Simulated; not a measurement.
# What PBE0 and CCSD(T) cost for CHNSi2

CHNSi2 (SMILES [Si]=[N+]1C=[Si]1) has 5 atoms, and is taken here with a charge of +1 and with spin multiplicity 2. A run at the CCSD(T)/def2-SVP level (69 basis functions) needed 19 s, on 1 thread of an Intel Xeon at 2.5 GHz (Skylake/Cascade Lake). Every run below took under a minute.

Neighbour distances: Si–N 1.66 to 2.10 Å, Si–C 1.81 Å, C–N 1.33 Å, C–H 1.10 Å. Single points, computed with an electronic-structure code. Settings: unrestricted. Each run used 1 thread of an Intel Xeon at 2.5 GHz (Skylake/Cascade Lake).

| Method | Basis | Energy (hartree) | Correlation energy (hartree) | Wall time | Notes |
| --- | --- | --- | --- | --- | --- |
| PBE0 | def2-TZVPD (169 functions) | −671.77892 | – | 25 s | also forces |
| MP2 | def2-TZVPP (160 functions) | −670.98591 | −0.50294 | 46 s | 12 frozen orbitals |
| CCSD(T) | def2-SVP (69 functions) | −670.64231 | −0.46995 | 19 s | 12 frozen orbitals |

No ratio to PBE0/def2-TZVPD is drawn for MP2/def2-TZVPP or CCSD(T)/def2-SVP, since the runs differ in settings.

The CCSD(T)/def2-SVP run was launched with `dft run input.yaml --threads 1 --pin off --max-ram 2610MiB --events-out events.jsonl --progress --plain --runs-dir runs`.

Times are wall-clock times, each measured once on a shared host, where other jobs can slow it. The program was a development build of December 2026, and later builds may differ in speed. Unless noted, its times include a search for a lower state from other starts. The results hold for the settings shown, and need not be converged.
